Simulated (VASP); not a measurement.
# The cost of calculations on SnO3

The system is a crystal of composition SnO3. A run at the r²SCAN level (8 atoms, 6×8×8 k mesh) needed 41 min in VASP, with 1 MPI rank on an AMD EPYC (Zen 5).

Cell: 8 atoms, space group Ama2, edges of 6.182, 5.757 and 5.757 Å, angles of 135.2°, 90° and 90°, 18.04 Å³ per atom. Single points with forces and stress, run with VASP 6.6.1. Settings: a 6×8×8 k mesh; no spin polarisation.

| Method | Basis | Gap (eV) | Pressure (GPa) | Largest force (eV/Å) | Wall time | Hardware |
| --- | --- | --- | --- | --- | --- | --- |
| PBE | PAW (O, Sn_d), 520 eV | 1.11 | 0.4 | 0.189 | 7.8 min | 1 MPI rank, Intel Xeon Platinum 8488C (Sapphire Rapids) |
| r²SCAN | PAW (O, Sn_d), 660 eV | 1.65 | −3.5 | 0.315 | 41 min | 1 MPI rank, AMD EPYC (Zen 5) |

No cost ratio is given, since the runs differ in hardware and settings. The time of r²SCAN includes a first step with PBE, which took 10 min.

Each step of the r²SCAN run was launched with `mpirun -np 1 vasp_std > vasp.out`.

Each time is the wall time of a single run on a host shared with other jobs, which makes it rough. Gaps are read on the k mesh, which can miss the band edges. Results belong to these settings; their convergence is not shown here.
